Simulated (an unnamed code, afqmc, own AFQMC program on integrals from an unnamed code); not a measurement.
# How long does AFQMC/CISD take for BHClF?

BHClF has 4 atoms, and is taken here as neutral and with spin multiplicity 3, which need not be its ground state. A run at the AFQMC/CISD/def2-TZVP level (105 basis functions) took 4.3 min in afqmc, on one NVIDIA H100 GPU and 2 threads of an AMD EPYC 7R13 (Zen 3), building on an earlier run.

Neighbour distances: B–Cl 1.74 Å, B–F 1.31 Å, B–H 1.20 Å. The geometry need not be a minimum. Single points, computed with the unnamed code. Settings: unrestricted.

| Method | Basis | Energy (hartree) | Correlation energy (hartree) | Notes |
| --- | --- | --- | --- | --- |
| PBE | def2-TZVP (105 functions) | −585.10757 | – |  |
| r²SCAN | def2-TZVP (105 functions) | −585.34055 | – |  |
| B3LYP | def2-TZVP (105 functions) | −585.44191 | – |  |
| PBE0 | def2-TZVP (105 functions) | −585.13858 | – |  |
| ωB97M-V | def2-TZVP (105 functions) | −585.34830 | – |  |
| B2PLYP | def2-TZVP (105 functions) | −585.20240 | – | 7 frozen orbitals |
| CCSD(T) | def2-TZVPP (118 functions) | −584.69745 | −0.57052 | 7 frozen orbitals |
| CCSD(T) | def2-QZVPP (214 functions) | −584.76562 | −0.61857 | 7 frozen orbitals |

No ratio to PBE/def2-TZVP is drawn for the higher levels, because of different hardware or settings or searches for a lower state. The T1 diagnostic reaches 0.064, so coupled cluster is less dependable here than usual.

The geometry is the same as above. Single point, computed with afqmc (an in-house AFQMC program). Settings: def2-TZVP (105 functions); unrestricted; 18 correlated electrons; integrals made beforehand. AFQMC/CISD (phaseless, with the CISD trial state; statistical error 0.30 millihartree; time includes a release of the constraint) took 4.3 min on one NVIDIA H100 GPU and 2 threads of an AMD EPYC 7R13 (Zen 3). Result: energy −584.69442 hartree.

The AFQMC/CISD/def2-TZVP run was launched with `afqmc ham --method phaseless --trial cisd --walkers 1600 --populations 20 --least-time 60 --time-step 0.005 --steps-per-block 50 --equilibration-blocks 28 --max-blocks 4000 --target-error 0.00026 --factor-cut 1e-05 --start spin_pure --seed 5195 --release-times 0.24,0.51,0.99,1.5 --release-step 0.03 --release-every 4 --taylor-order 6`.

Times are wall-clock times, measured once on a host shared with other jobs, which makes it rough. Other jobs may have used the GPU too. The unnamed code was a development build of December 2026. Results belong to these settings; their convergence is not shown here.
